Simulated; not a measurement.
# How long does CCSD(T) take for C5H7FGaN?

C5H7FGaN (SMILES Fc1ccc[n+]([GaH3-])c1) has 15 atoms, and is taken here as neutral and with spin multiplicity 1. A run at the CCSD(T)/def2-SVP level (165 basis functions) took 2.0 min, on 2 threads of an Intel Xeon at 2.7 GHz.

Neighbour distances include: Ga–N 2.15 Å, C–F 1.34 Å, C–N 1.35 Å, C–C 1.40 Å. Single points, run with an electronic-structure code. Each run used 2 threads of an Intel Xeon at 2.7 GHz.

| Method | Basis | Energy (hartree) | Correlation energy (hartree) | Wall time | Notes |
| --- | --- | --- | --- | --- | --- |
| MP2 | def2-TZVPP (363 functions) | −2272.14280 | −1.48027 | 32 s | 16 frozen orbitals |
| CCSD(T) | def2-SVP (165 functions) | −2271.32670 | −1.30920 | 2.0 min | 16 frozen orbitals |

No cost ratio is given, since the runs differ in settings.

The CCSD(T)/def2-SVP run was launched with `dft run input.yaml --threads 2 --pin off --max-ram 5220MiB --events-out events.jsonl --progress --plain --runs-dir runs`.

Each time is the wall time of a single run on a shared host, where other jobs can slow it. The program was a development build of December 2026, and later builds may differ in speed. Unless noted, its times include a search for a lower state from other starts. The results hold for the settings shown, and need not be converged.
